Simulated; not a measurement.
# How long does CCSD(T) take for CH3BO2?

CH3BO2 has 7 atoms, and is taken here with a charge of +1 and with spin multiplicity 2. A run at the CCSD(T)/def2-TZVPP level (166 basis functions) took 64 s, on 2 threads of an Arm Neoverse V1. Every run below took under five minutes.

Neighbour distances include: C–O 1.43 Å, B–O 1.38 Å, B–C 1.87 Å, C–H 1.09 Å. Single points, run with an electronic-structure code. Settings: unrestricted. Each run used 2 threads of an Arm Neoverse V1.

| Method | Basis | Energy (hartree) | Correlation energy (hartree) | Wall time | Notes |
| --- | --- | --- | --- | --- | --- |
| PBE-D4 | def2-TZVPP (166 functions) | −214.66411 | – | 24 s |  |
| r²SCAN-D4 | def2-TZVPP (166 functions) | −214.79443 | – | 46 s |  |
| B3LYP-D4 | def2-TZVPP (166 functions) | −214.91332 | – | 11 s |  |
| PBE0-D4 | def2-TZVPP (166 functions) | −214.66399 | – | 14 s |  |
| ωB97M-V | def2-TZVPP (166 functions) | −214.82984 | – | 52 s |  |
| B2PLYP | def2-TZVPP (166 functions) | −214.74275 | – | 32 s | 4 frozen orbitals |
| MP2 | def2-QZVPP (318 functions) | −214.49030 | −0.71087 | 1.7 min | 4 frozen orbitals |
| CCSD(T) | def2-TZVPP (166 functions) | −214.49042 | −0.72108 | 64 s | 4 frozen orbitals |

No ratio to PBE-D4/def2-TZVPP is drawn for the higher levels, because of different settings or searches for a lower state. The T1 diagnostic reaches 0.051, so coupled cluster is less dependable here than usual.

The CCSD(T)/def2-TZVPP run was launched with `dft run in.yaml --threads 2 --pin off --events-out ev --progress --plain --max-ram 4352MiB`.

Times are wall-clock times, each measured once on a shared host, where other jobs can slow it. The program was a development build of December 2026, and later builds may differ in speed. Unless noted, its times include a search for a lower state from other starts. Results belong to these settings; their convergence is not shown here.
